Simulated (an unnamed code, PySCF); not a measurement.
Timings for C6H14O: PBE, CCSD(T) and more

C6H14O (SMILES CC(C)OC(C)C) has 21 atoms, and is taken here as neutral and with spin multiplicity 1. A run at the CCSD(T)/cc-pVDZ level (161 basis functions) took 61 s in the unnamed code, on 4 threads of an Intel Xeon at 2.5 GHz (Skylake/Cascade Lake).

Neighbour distances: C–O 1.43 Å, C–C 1.52 to 1.53 Å, C–H 1.09 to 1.10 Å. Single points, run with the unnamed code. Each one ran with 4 threads of an Intel Xeon at 2.5 GHz (Skylake/Cascade Lake).

Method     Basis                    Energy (hartree)  Wall time
PBE-D4     def2-TZVPP               −312.00427        9.5 s
r²SCAN-D4  def2-TZVPP               −312.22833        15 s
B3LYP-D4   def2-TZVPP               −312.45152        14 s
PBE0-D4    def2-TZVPP               −312.04906        15 s
ωB97M-V    def2-TZVPP               −312.24786        36 s
B2PLYP     def2-TZVPP               −312.13075        30 s
MP2        cc-pVTZ (399 functions)  −311.63124        20 s
CCSD(T)    cc-pVDZ (161 functions)  −311.41750        61 s

With matching settings and hardware, r²SCAN-D4/def2-TZVPP took about 1.6 times as long as PBE-D4/def2-TZVPP, and ωB97M-V/def2-TZVPP about 3.8 times. No ratio to PBE-D4/def2-TZVPP is drawn for B2PLYP/def2-TZVPP, MP2/cc-pVTZ or CCSD(T)/cc-pVDZ, because of different settings or possibly different loads on the hosts.

Another geometry was used too. Neighbour distances: C–O 1.42 Å, C–C 1.53 Å, C–H 1.09 to 1.10 Å. NMR calculations, run with PySCF 2.14.0 (with in-house routines). Settings: pcSseg-1 (189 functions); density fitting. Hardware for each run: 1 thread of an Arm Neoverse V1.

Method  Mean C shielding (ppm)  Mean H shielding (ppm)  HOMO–LUMO gap (eV)  Notes
revPBE  141.7                   30.27                   6.17                also field gradients
B97-2   146.1                   30.35                   8.28

The CCSD(T)/cc-pVDZ run was launched with:
    dft run input.yaml --threads 4 --pin off --max-ram 11264MiB --backend cpu --events-out ev --progress --plain --runs-dir out

Each time is the wall time of a single run on a shared host, where other jobs can slow it. The times of the unnamed code are those of a development build of December 2026. Unless noted, its times include a search for a lower state from other starts. Results belong to these settings; their convergence is not shown here.
